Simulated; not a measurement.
# The cost of calculations on CH2BLiZn

CH2BLiZn has 6 atoms, and is taken here as neutral and with spin multiplicity 1. A run at the r²SCAN-D4/def2-SVP level (78 basis functions) needed 1.7 s, on 2 threads of an Arm Neoverse V1. Every run below took under ten seconds.

Neighbour distances: Zn–C 1.98 Å, B–C 1.34 Å, Li–C 2.23 Å, Li–B 1.95 Å. No bond of normal length joins CBLiZn, H and H, which come within 0.82 Å. Single points, run with an electronic-structure code. Each one ran with 2 threads of an Arm Neoverse V1.

| Method | Basis | Energy (hartree) | Wall time | Notes |
| --- | --- | --- | --- | --- |
| r²SCAN-D4 | def2-SVP (78 functions) | −1850.48726 | 1.7 s | no search from other starts |
| HF | STO-3G (35 functions) | −1827.34232 | 0.68 s |  |

No ratio is drawn from the two times, since the runs differ in settings.

The r²SCAN-D4/def2-SVP run was launched with `dft run input.yaml --threads 2 --pin off --max-ram 4350MiB --events-out events.jsonl --progress --plain --runs-dir runs`.

Times are wall-clock times, each measured once on a host shared with other jobs, which makes it rough. The times of the program are those of a development build of December 2026. Unless noted, its times include a search for a lower state from other starts. Results belong to these settings; their convergence is not shown here.
